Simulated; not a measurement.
# What PBE and r²SCAN cost for Be2ZnSO3

The system is a crystal of composition Be2ZnSO3. A run at the r²SCAN level (7 atoms, 12×12×4 k mesh) needed 16 s, on 1 thread of an Intel Xeon 6975P-C (Granite Rapids). Every run below took under a minute.

Cell: 7 atoms, space group P3m1, edges of 2.738, 2.738 and 11.000 Å, angles of 90°, 90° and 120°, 10.20 Å³ per atom. Single points with forces and stress, run with an electronic-structure code. Settings: no spin polarisation. Hardware for each run: 1 thread of an Intel Xeon 6975P-C (Granite Rapids).
- PBE (plane waves to 420 eV with PAW; 12×12×2 mesh): 4.1 s; no gap, pressure 0.0 GPa, largest force 0.003 eV/Å
- r²SCAN (plane waves to 500 eV with PAW; 12×12×4 mesh): 16 s; no gap, pressure −4.1 GPa, largest force 0.738 eV/Å

No ratio is drawn from the two times, since the runs differ in settings.

The r²SCAN run was launched with `dft run input.yaml --threads 1 --pin off --max-ram 2560MiB --backend cpu --events-out ev --progress --plain --runs-dir out`.

Each time is the wall time of a single run on a shared host, where other jobs can slow it. The program was a development build of December 2026, and later builds may differ in speed. The results hold for the settings shown, and need not be converged.
